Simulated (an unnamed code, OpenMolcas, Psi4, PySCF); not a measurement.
# What PBE and CCSD(T) cost for SiNH4F

SiNH4F (SMILES N[SiH2]F) has 7 atoms, and is taken here as neutral and with spin multiplicity 1. A run at the CCSD(T)/def2-TZVPP level (160 basis functions) finished in 9.5 s in the unnamed code, on 4 threads of an Arm Neoverse V1.

Neighbour distances: Si–F 1.60 Å, Si–N 1.70 Å, Si–H 1.48 Å, N–H 1.01 Å. The geometry need not be a minimum. Single points, run with the unnamed code.

| Method | Basis | Energy (hartree) | Correlation energy (hartree) | HOMO–LUMO gap (eV) | Wall time | Hardware | Notes |
| --- | --- | --- | --- | --- | --- | --- | --- |
| BLYP-D4 | def2-TZVPP (160 functions) | −446.64471 | – | – | 0.80 s | 4 threads, Arm Neoverse V1 |  |
| PBE-D4 | def2-TZVPP (160 functions) | −446.35210 | – | – | 0.80 s | 4 threads, Arm Neoverse V1 |  |
| B97M-V | def2-TZVPP (160 functions) | −446.54837 | – | – | 2.7 s | 4 threads, Arm Neoverse V1 |  |
| r²SCAN-D4 | def2-TZVPP (160 functions) | −446.57091 | – | – | 1.4 s | 4 threads, Arm Neoverse V1 |  |
| HF | aug-cc-pVDZ (109 functions) | −445.25847 | – | 12.71 | 2.6 s | 1 thread, Intel Xeon 6975P-C (Granite Rapids) |  |
| B3LYP-D4 | def2-TZVPP (160 functions) | −446.70264 | – | – | 0.95 s | 4 threads, Arm Neoverse V1 |  |
| PBE0-D4 | def2-TZVPP (160 functions) | −446.38705 | – | 8.72 | 0.90 s | 4 threads, Arm Neoverse V1 |  |
| ωB97M-V | def2-TZVPP (160 functions) | −446.59760 | – | – | 2.6 s | 4 threads, Arm Neoverse V1 |  |
| B2PLYP | def2-TZVPP (160 functions) | −446.45500 | – | – | 1.5 s | 4 threads, Arm Neoverse V1 | 7 frozen orbitals |
| MP2 | def2-QZVPP (304 functions) | −445.99528 | −0.64239 | – | 4.2 s | 4 threads, Arm Neoverse V1 | 7 frozen orbitals |
| RPA@PBE | def2-TZVPP (160 functions) | −446.25208 | −0.95603 | – | 1.4 s | 4 threads, Arm Neoverse V1 | 7 frozen orbitals |
| CCSD(T) | def2-TZVPP (160 functions) | −445.96982 | −0.63442 | – | 9.5 s | 4 threads, Arm Neoverse V1 | 7 frozen orbitals |
| CCSDT | pcseg-0 (39 functions) | −444.68684 | −0.30986 | – | 5.4 s | 1 thread, Intel Xeon Platinum 8488C (Sapphire Rapids) | 7 frozen orbitals |

With matching settings and hardware, B2PLYP/def2-TZVPP took about 0.55 times as long as B97M-V/def2-TZVPP, RPA@PBE/def2-TZVPP about 0.54 times and CCSD(T)/def2-TZVPP about 3.5 times. A ratio under one can come from fewer iterations or a quieter host. No ratio to B97M-V/def2-TZVPP is drawn for some of the others, because of different hardware or settings or a very short run.

The geometry is the same as above. Single points, run with PySCF 2.14.0.

| Method | Basis | Energy (hartree) | Correlation energy (hartree) | HOMO–LUMO gap (eV) | Dipole (D) | Hardware | Notes |
| --- | --- | --- | --- | --- | --- | --- | --- |
| PBE | aug-cc-pVDZ (109 functions) | −446.27023 | – | 5.83 | 1.92 | 1 thread, Intel Xeon at 2.7 GHz |  |
| r²SCAN | aug-cc-pVDZ (109 functions) | −446.49073 | – | 6.76 | 1.92 | 1 thread, Intel Xeon at 2.7 GHz |  |
| B3LYP | aug-cc-pVDZ (109 functions) | −446.61534 | – | 7.35 | 1.92 | 1 thread, Intel Xeon at 2.7 GHz |  |
| B2PLYP | aug-cc-pVDZ (109 functions) | −446.34732 | – | – | – | 1 thread, Intel Xeon at 2.7 GHz | 7 frozen orbitals |
| MP2 | pcseg-2 (150 functions) | −445.90790 | −0.58148 | – | – | 1 thread, Intel Xeon at 2.7 GHz | 7 frozen orbitals; also forces |
| RPA@MN15-L | cc-pV(D+d)Z (71 functions) | −445.97025 | – | – | – | 1 thread, Arm Neoverse V1 | density fitting with cc-pvdz-jkfit |
| CCSD(T) | aug-cc-pVDZ (109 functions) | −445.79439 | −0.53592 | – | – | 1 thread, Intel Xeon at 2.7 GHz | 7 frozen orbitals |

The geometry is the same as above. Single points, computed with OpenMolcas 26.06. Settings: aug-cc-pVDZ (109 functions). Hardware for each run: 1 thread of an Intel Xeon 6975P-C (Granite Rapids).

| Method | Energy (hartree) | Correlation energy (hartree) | HOMO–LUMO gap (eV) | Dipole (D) | Notes |
| --- | --- | --- | --- | --- | --- |
| PBE | −446.27023 | – | 5.83 | 1.92 | also forces |
| r²SCAN | −446.49074 | – | 6.75 | 1.92 | also forces |
| HF | −445.25847 | – | 12.71 | 1.96 | also forces |
| B3LYP | −446.61534 | – | 7.35 | 1.92 | also forces |
| B2PLYP | −446.34733 | – | – | – | 7 frozen orbitals |
| MP2 | −445.75328 | −0.49481 | – | – | 7 frozen orbitals |
| CCSD(T) | −445.79439 | −0.53592 | – | – | 7 frozen orbitals; Cholesky decomposition |

The geometry is the same as above. Single points, computed with Psi4 1.11.

| Method | Basis | Energy (hartree) | Correlation energy (hartree) | HOMO–LUMO gap (eV) | Dipole (D) | Hardware | Notes |
| --- | --- | --- | --- | --- | --- | --- | --- |
| PBE | def2-TZVP (123 functions) | −446.34639 | – | 6.41 | 1.99 | 1 thread, Intel Xeon Platinum 8488C (Sapphire Rapids) | also forces |
| PKZB | 6-31+G* (69 functions) | −446.55077 | – | 6.07 | 1.99 | 1 thread, Intel Xeon Platinum 8488C (Sapphire Rapids) | sfX2C; density fitting; Cartesian functions |
| PBE0-D4 | cc-pVQZ (289 functions) | −446.39838 | – | 8.56 | 1.96 | 1 thread, Intel Xeon 6975P-C (Granite Rapids) | density fitting |
| MP2 | pcseg-2 (150 functions) | −445.90790 | −0.58148 | – | – | 1 thread, Intel Xeon 6975P-C (Granite Rapids) | 7 frozen orbitals |
| CCSD(T) | cc-pVDZ (66 functions) | −445.73417 | −0.49791 | – | – | 1 thread, Intel Xeon Platinum 8488C (Sapphire Rapids) | 7 frozen orbitals |

No ratio to PBE/def2-TZVP is drawn for the higher levels, since the runs differ in hardware or settings.

The CCSD(T)/def2-TZVPP run was launched with `dft run in.yaml --threads 4 --pin off --events-out ev --progress --plain --max-ram 9574MiB`.

Times are wall-clock times, each measured once on a shared host, where other jobs can slow it. The times of the unnamed code are those of a development build of December 2026. Unless noted, its times include a search for a lower state from other starts. The results hold for the settings shown, and need not be converged.
